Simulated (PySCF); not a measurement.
# What r²SCAN and ωB97X cost for C2H4F2NaO

C2H4F2NaO has 10 atoms, and is taken here with a charge of +1 and with spin multiplicity 1. A run at the ωB97X-D3(BJ)/def2-TZVP level (211 basis functions) finished in 11 s in PySCF, on 1 thread of an Arm Neoverse V1. Every run below took under a minute.

Neighbour distances include: Na–F 2.23 Å, Na–O 2.27 Å, C–F 1.32 to 1.40 Å, C–O 1.42 Å. Single points, computed with PySCF 2.14.0 (with in-house routines). Settings: density fitting. Each run used 1 thread of an Arm Neoverse V1.
- r²SCAN-D3(BJ) (def2-SV(P), 93 functions): 9.0 s; energy −515.11419 hartree, HOMO–LUMO gap 7.20 eV
- ωB97X-D3(BJ) (def2-TZVP, 211 functions): 11 s; energy −515.88322 hartree, HOMO–LUMO gap 12.28 eV

No ratio is drawn from the two times, since the runs differ in settings.

Times are wall-clock times, each measured once on a host shared with other jobs, which makes it rough. The results hold for the settings shown, and need not be converged.
